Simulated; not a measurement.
# The cost of calculations on FeAl23N24

The system is a supercell of composition FeAl23N24. A run at the r²SCAN level (48 atoms, 3×4×2 k mesh) needed 4.5 min, on 4 threads of an Arm Neoverse V2. Every run below took under ten minutes.

Starting cell: 48 atoms, edges of 9.339, 6.226 and 9.962 Å, angles of 90°, 90° and 120°, 10.45 Å³ per atom. Relaxation of the atoms, run with an electronic-structure code. Further output: populations, fields on a grid and field gradients. Settings: plane waves to 420 eV with PAW; a 3×4×2 k mesh; spin-polarised. PBE took 4.9 min on 4 threads of an Arm Neoverse V2. Result: gap 1.06 eV, net moment 5.00 μB.

Cell: 48 atoms, edges of 9.339, 6.226 and 9.962 Å, angles of 90°, 90° and 120°, 10.45 Å³ per atom. Its atoms' positions may differ from those above. Single point with forces, stress, populations, fields on a grid and field gradients, computed with an electronic-structure code. Settings: plane waves to 500 eV with PAW; a 3×4×2 k mesh; spin-polarised. r²SCAN took 4.5 min on 4 threads of an Arm Neoverse V2. Result: gap 1.99 eV, pressure 0.1 GPa, largest force 0.089 eV/Å, net moment 5.00 μB.

The r²SCAN run was launched with `dft run input.yaml --threads 4 --pin off --max-ram 8192MiB --backend cpu --events-out ev --progress --plain --runs-dir out`.

Each time is the wall time of a single run on a host shared with other jobs, which makes it rough. The program was a development build of December 2026, and later builds may differ in speed. With spin, its times can include a search for a lower state. Gaps lie between the cell's highest filled and lowest empty level on the k mesh. Results belong to these settings; their convergence is not shown here.
